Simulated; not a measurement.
How long does CCSD(T) take for CH7AlBNOSi?

CH7AlBNOSi has 13 atoms, and is taken here as neutral and with spin multiplicity 1. A run at the CCSD(T)/def2-TZVPP level (306 basis functions) finished in 14 min, on 4 threads of an Arm Neoverse V2.

Neighbour distances include: Al–Si 2.45 Å, Si–O 1.66 Å, Al–N 1.94 Å, Al–C 2.12 Å. Single points, computed with an electronic-structure code. Each run used 4 threads of an Arm Neoverse V2.

Method      Basis                       Energy (hartree)  Correlation energy (hartree)  HOMO–LUMO gap (eV)  Dipole (D)  Wall time  Notes
LDA         def2-TZVPP (306 functions)  −725.31030        –                             3.39                –           1.6 s
revPBE-D4   def2-TZVPP (306 functions)  −729.03698        –                             3.54                –           2.5 s
B97M-V      def2-TZVPP (306 functions)  −729.03137        –                             4.11                –           11 s
r²SCAN-D4   def2-TZVPP (306 functions)  −729.02234        –                             3.93                3.23        6.5 s      also forces
HSE06-D4    def2-TZVPP (306 functions)  −728.69756        –                             4.92                –           4.3 s
PBE0-D4     def2-TZVPP (306 functions)  −728.72116        –                             5.70                –           3.9 s
r²SCANh-D4  def2-TZVPP (306 functions)  −729.00732        –                             4.74                –           6.5 s
PBE-QIDH    def2-TZVPP (306 functions)  −728.50519        –                             –                   –           8.0 s      14 frozen orbitals
MP2         def2-QZVPP (578 functions)  −727.90041        −0.97324                      –                   –           36 s       14 frozen orbitals
RPA@PBE     def2-TZVPP (306 functions)  −728.35901        −1.53479                      –                   –           8.0 s      14 frozen orbitals
CCSD(T)     def2-TZVPP (306 functions)  −727.90244        −1.00072                      –                   –           14 min     14 frozen orbitals

On like hardware and at like settings, PBE-QIDH/def2-TZVPP took about 5.0 times as long as LDA/def2-TZVPP, RPA@PBE/def2-TZVPP about 5.0 times and CCSD(T)/def2-TZVPP about 520 times. No ratio to LDA/def2-TZVPP is drawn for r²SCAN-D4/def2-TZVPP or MP2/def2-QZVPP, since the runs differ in settings.

The CCSD(T)/def2-TZVPP run was launched with:
    dft run in.yaml --threads 4 --pin off --events-out ev --progress --plain --max-ram 10444MiB

Each time is the wall time of a single run on a host shared with other jobs, which makes it rough. The times of the program are those of a development build of December 2026. Unless noted, its times include a search for a lower state from other starts. Results belong to these settings; their convergence is not shown here.
